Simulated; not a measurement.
# C2H2Li: results and run times by method

C2H2Li (SMILES C#C.[Li+]) has 5 atoms, and is taken here with a charge of +1 and with spin multiplicity 1. A run at the CCSD(T)/def2-TZVPPD level (130 basis functions) needed 3.4 s, on 2 threads of an Intel Xeon 6975P-C (Granite Rapids). Every run below took under ten seconds.

Neighbour distances: C–C 1.20 Å, C–H 1.07 Å. No bond of normal length joins Li and C2H2, which come within 4.51 Å. Single points, run with an electronic-structure code. Settings: def2-TZVPPD (130 functions). Each run used 2 threads of an Intel Xeon 6975P-C (Granite Rapids).
- PBE-D4: 0.55 s; energy −84.51725 hartree
- r²SCAN-D4: 0.90 s; energy −84.59546 hartree
- B3LYP-D4: 0.65 s; energy −84.66070 hartree
- PBE0-D4: 0.65 s; energy −84.52734 hartree, HOMO–LUMO gap 5.30 eV
- ωB97M-V: 2.4 s; energy −84.60747 hartree
- CCSD(T) (2 frozen orbitals): 3.4 s; energy −84.46653 hartree, correlation energy −0.37197 hartree

At the same numerical settings on the same kind of machine, CCSD(T) took about 1.5 times as long as ωB97M-V.

The CCSD(T) run was launched with `dft run in.yaml --threads 2 --pin off --events-out ev --progress --plain --max-ram 5222MiB`.

Times are wall-clock times, each measured once on a host shared with other jobs, which makes it rough. The times of the program are those of a development build of December 2026. Unless noted, its times include a search for a lower state from other starts. The results hold for the settings shown, and need not be converged.
